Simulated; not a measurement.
# What PBE and r²SCAN cost for Cd2TeSe5

The system is a crystal of composition Cd2TeSe5. A run at the r²SCAN level (8 atoms, 6×6×6 k mesh) took 70 s, on 1 thread of an Intel Xeon at 2.7 GHz. Every run below took under five minutes.

Cell: 8 atoms, space group I4/m, edges of 6.463 Å, angles of 106.9°, 106.9° and 114.8°, 25.81 Å³ per atom. Single points with forces and stress, computed with an electronic-structure code. Settings: no spin polarisation. Hardware for each run: 1 thread of an Intel Xeon at 2.7 GHz.
- PBE (plane waves to 420 eV with PAW; 4×4×4 mesh): 12 s; no gap, pressure 0.0 GPa, largest force 0.035 eV/Å
- r²SCAN (plane waves to 500 eV with PAW; 6×6×6 mesh): 70 s; no gap, pressure −1.3 GPa, largest force 0.095 eV/Å

No cost ratio is given, since the runs differ in settings.

The r²SCAN run was launched with `dft run input.yaml --threads 1 --pin off --max-ram 2560MiB --backend cpu --events-out ev --progress --plain --runs-dir out`.

Each time is the wall time of a single run on a host shared with other jobs, which makes it rough. The program was a development build of December 2026, and later builds may differ in speed. The results hold for the settings shown, and need not be converged.
